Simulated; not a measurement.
# ZnBSnH3O at 2 levels of theory: results, times and hardware

ZnBSnH3O has 7 atoms, and is taken here as neutral and with spin multiplicity 1. A run at the r²SCAN-D4/def2-SVP level (100 basis functions) finished in 2.3 s, on 2 threads of an Arm Neoverse V1. Every run below took under ten seconds.

Neighbour distances include: Sn–O 2.33 Å, Zn–B 2.19 Å, B–O 1.23 Å, Sn–H 1.83 to 1.94 Å. Single points, run with an electronic-structure code. Each one ran with 2 threads of an Arm Neoverse V1.

| Method | Basis | Energy (hartree) | Wall time | Notes |
| --- | --- | --- | --- | --- |
| r²SCAN-D4 | def2-SVP (100 functions) | −2095.24108 | 2.3 s | no search from other starts; core potential |
| HF | STO-3G (58 functions) | −7820.46049 | 2.3 s |  |

No ratio is drawn from the two times, since the runs differ in settings.

The r²SCAN-D4/def2-SVP run was launched with `dft run input.yaml --threads 2 --pin off --max-ram 4350MiB --events-out events.jsonl --progress --plain --runs-dir runs`.

Each time is the wall time of a single run on a shared host, where other jobs can slow it. The times of the program are those of a development build of December 2026. Unless noted, its times include a search for a lower state from other starts. The results hold for the settings shown, and need not be converged.
